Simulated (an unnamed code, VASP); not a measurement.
# How long does PBE0 take for LaBi2?

The system is a crystal of composition LaBi2. A run at the PBE0 level (6 atoms, 3×3×1 k mesh) took 16 min in VASP, with 1 MPI rank on an AMD EPYC 7R43 (Zen 3).

Cell: 6 atoms, space group P4/nmm, edges of 4.596, 4.596 and 9.513 Å, angles of 90°, 33.49 Å³ per atom. Single point with forces and stress, computed with VASP 6.6.1. Settings: plane waves to 400 eV with PAW (Bi_d, La); a 3×3×1 k mesh; no spin polarisation. PBE0 took 16 min with 1 MPI rank on an AMD EPYC 7R43 (Zen 3). Result: no gap, pressure −1.8 GPa, largest force 0.093 eV/Å.

The time of PBE0 includes a first step with PBE, which took 23 s.

The cell is the same as above. Single point with forces and stress, run with the unnamed code. Settings: plane waves to 420 eV with PAW; a 4×4×2 k mesh; no spin polarisation. PBE result: no gap, pressure 0.5 GPa, largest force 0.271 eV/Å.

Each step of the PBE0 run was launched with `mpirun -np 1 vasp_std > vasp.out`.

Times are wall-clock times, each measured once on a shared host, where other jobs can slow it. The 3×3×1 mesh is coarse, and a denser one would cost more. Results belong to these settings; their convergence is not shown here.
